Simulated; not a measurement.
# What PBEsol and HSE06 cost for Sr31O32

The system is a supercell of composition Sr31O32. A run at the HSE06 level (63 atoms, 1×1×1 shifted k mesh) took 52 s, on one NVIDIA GB300 GPU and 8 threads of an Arm Neoverse V2. Every run below took under a minute.

Cell: 63 atoms, edges of 10.245 Å, angles of 90°, 17.07 Å³ per atom. Single point with forces, populations and analysis of states, computed with an electronic-structure code. Settings: plane waves to 420 eV with PAW; a 1×1×1 shifted k mesh; spin-polarised; symmetry off. HSE06 took 52 s on one NVIDIA GB300 GPU and 8 threads of an Arm Neoverse V2. Result: gap 0.68 eV, largest force 0.164 eV/Å, net moment 2.00 μB.

At one k point in this cell, the results of HSE06 may be off.

Starting cell: 63 atoms, edges of 10.245 Å, angles of 90°, 17.07 Å³ per atom. Its atoms' positions may differ from those above. Relaxation of the atoms, run with an electronic-structure code. Further output: populations. Settings: plane waves to 420 eV with PAW; a 1×1×1 shifted k mesh; spin-polarised; symmetry off. PBEsol took 8.9 s on one NVIDIA GB300 GPU and 8 threads of an Arm Neoverse V2. Result: gap 0.15 eV, net moment 2.00 μB.

The HSE06 run was launched with `dft run in.yaml --threads 8 --pin off --max-ram 118750MiB --runs-dir r --events-out ev --progress --plain --backend cuda --devices 0,`.

Each time is the wall time of a single run on a shared host, where other jobs can slow it. Other jobs may have used the GPU too. The times of the program are those of a development build of December 2026. With spin, its times can include a search for a lower state. Gaps lie between the cell's highest filled and lowest empty level on the k mesh. The results hold for the settings shown, and need not be converged.
